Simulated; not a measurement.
# Timings for C4H9GeNSi: HF and r²SCAN

C4H9GeNSi (SMILES N#C[C]1([GeH3])C[SiH2]C1) has 16 atoms, and is taken here as neutral and with spin multiplicity 1. A run at the r²SCAN-D4/def2-SVP level (165 basis functions) finished in 2.9 s, on 4 threads of an Arm Neoverse V2. Every run below took under ten seconds.

Neighbour distances include: Ge–C 2.00 Å, Si–C 1.91 Å, C–N 1.15 Å, C–C 1.43 to 1.55 Å. Single points, computed with an electronic-structure code. Hardware for each run: 4 threads of an Arm Neoverse V2.

| Method | Basis | Energy (hartree) | Wall time | Notes |
| --- | --- | --- | --- | --- |
| r²SCAN-D4 | def2-SVP (165 functions) | −2578.36676 | 2.9 s | no search from other starts |
| HF | STO-3G (61 functions) | −2545.96782 | 0.28 s |  |

No ratio is drawn from the two times, since the runs differ in settings.

The r²SCAN-D4/def2-SVP run was launched with `dft run input.yaml --threads 4 --pin off --max-ram 7830MiB --events-out events.jsonl --progress --plain --runs-dir runs`.

Each time is the wall time of a single run on a shared host, where other jobs can slow it. The times of the program are those of a development build of December 2026. Unless noted, its times include a search for a lower state from other starts. The results hold for the settings shown, and need not be converged.
